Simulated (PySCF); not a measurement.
# C9H11FO: results and run times by method

C9H11FO (SMILES CCC(O)c1ccc(F)cc1) has 22 atoms, and is taken here as neutral and with spin multiplicity 1. An NMR calculation at the PBE0/pcSseg-1 level (242 basis functions) needed 79 s in PySCF, on 1 thread of an Intel Xeon Platinum 8259CL (Cascade Lake). Every run below took under ten minutes.

Neighbour distances include: C–F 1.33 Å, C–O 1.41 Å, C–C 1.39 to 1.53 Å, O–H 0.96 Å. NMR calculations, computed with PySCF 2.14.0 (with in-house routines). Settings: density fitting. Each run used 1 thread of an Intel Xeon Platinum 8259CL (Cascade Lake).

| Method | Basis | Mean C shielding (ppm) | Mean H shielding (ppm) | HOMO–LUMO gap (eV) | Wall time | Notes |
| --- | --- | --- | --- | --- | --- | --- |
| KT2 | pcSseg-2 (550 functions) | 80.0 | 27.60 | 4.49 | 7.2 min |  |
| PBE0 | pcSseg-1 (242 functions) | 78.8 | 27.48 | 6.49 | 79 s | continuum solvent, methanol |

No cost ratio is given, since the runs differ in settings.

Times are wall-clock times, each measured once on a host shared with other jobs, which makes it rough. The results hold for the settings shown, and need not be converged.
